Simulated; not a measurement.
# Timings for CBClIn: HF and r²SCAN

CBClIn (SMILES Cl[C]1=[B][In]1) has 4 atoms, and is taken here as neutral and with spin multiplicity 2. A run at the r²SCAN-D4/def2-SVP level (72 basis functions) needed 6.3 s, on 1 thread of an AMD EPYC 7R43 (Zen 3). Every run below took under a minute.

Neighbour distances: In–C 2.52 Å, In–B 2.35 Å, C–Cl 1.71 Å, B–C 1.35 Å. Single points, run with an electronic-structure code. Settings: unrestricted. Each one ran with 1 thread of an AMD EPYC 7R43 (Zen 3).
- r²SCAN-D4 (def2-SVP, 72 functions; no search from other starts; core potential): 6.3 s; energy −712.96593 hartree
- HF (STO-3G, 46 functions): 11 s; energy −6199.04962 hartree

No ratio is drawn from the two times, since the runs differ in settings. ⟨S²⟩ of the unrestricted determinant reaches 1.60, against 0.75 for a pure spin state.

The r²SCAN-D4/def2-SVP run was launched with `dft run input.yaml --threads 1 --pin off --max-ram 2610MiB --events-out events.jsonl --progress --plain --runs-dir runs`.

Times are wall-clock times, each measured once on a shared host, where other jobs can slow it. The times of the program are those of a development build of December 2026. Unless noted, its times include a search for a lower state from other starts. The results hold for the settings shown, and need not be converged.
